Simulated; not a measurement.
How long does BCCD(T) take for Si2P?

Si2P has 3 atoms, and is taken here as neutral and with spin multiplicity 6, which need not be its ground state. A run at the BCCD(T)/6-31G* level (57 basis functions) finished in 1.3 s, on 1 thread of an Arm Neoverse V2.

Neighbour distances: Si–P 2.16 Å. Single points, run with an electronic-structure code.

Method   Basis                    Energy (hartree)  Correlation energy (hartree)  Wall time  Hardware                                            Notes
LDA      cc-pVDZ (54 functions)   −916.49410        –                             5.5 s      1 thread, Arm Neoverse V2                           unrestricted
PBE      cc-pVDZ (54 functions)   −919.62910        –                             13 s       1 thread, Arm Neoverse V2                           unrestricted
B97M-V   cc-pVDZ (54 functions)   −919.83648        –                             46 s       1 thread, Arm Neoverse V2                           unrestricted
r²SCAN   cc-pVDZ (54 functions)   −919.99729        –                             20 s       1 thread, Arm Neoverse V2                           unrestricted; also forces
HF       cc-pVDZ (54 functions)   −918.38465        –                             3.3 s      1 thread, Arm Neoverse V2                           unrestricted
B3LYP    cc-pVDZ (54 functions)   −920.11597        –                             13 s       1 thread, Arm Neoverse V2                           unrestricted
PBE0     cc-pVDZ (54 functions)   −919.70216        –                             13 s       1 thread, Arm Neoverse V2                           unrestricted; also forces
ωB97M-V  cc-pVDZ (54 functions)   −919.99374        –                             60 s       1 thread, Arm Neoverse V2                           unrestricted; also forces
B2PLYP   cc-pVDZ (54 functions)   −919.68361        –                             12 s       1 thread, Arm Neoverse V2                           15 frozen orbitals; unrestricted
MP2      cc-pVDZ (54 functions)   −918.58562        −0.24096                      0.39 s     1 thread, Arm Neoverse V2                           15 frozen orbitals; restricted open-shell; no search from other starts
RPA@PBE  cc-pVDZ (54 functions)   −918.77293        −0.42583                      16 s       1 thread, Arm Neoverse V2                           15 frozen orbitals; unrestricted
RPA@PBE  cc-pVTZ (102 functions)  −918.91460        −0.54307                      13 s       1 × NVIDIA H100 + 2 threads, AMD EPYC 7R13 (Zen 3)  15 frozen orbitals; unrestricted
BCCD(T)  6-31G* (57 functions)    −918.55928        −0.26289                      1.3 s      1 thread, Arm Neoverse V2                           15 frozen orbitals; unrestricted; no search from other starts

No ratio to PBE/cc-pVDZ is drawn for the higher levels, because of different hardware or settings or searches for a lower state.

The BCCD(T)/6-31G* run was launched with:
    dft run in.yaml --threads 1 --pin off --events-out ev --progress --plain --max-ram 2393MiB

Times are wall-clock times, each measured once on a host shared with other jobs, which makes it rough. Other jobs may have used the GPU too. The times of the program are those of a development build of December 2026. Unless noted, its times include a search for a lower state from other starts. Results belong to these settings; their convergence is not shown here.
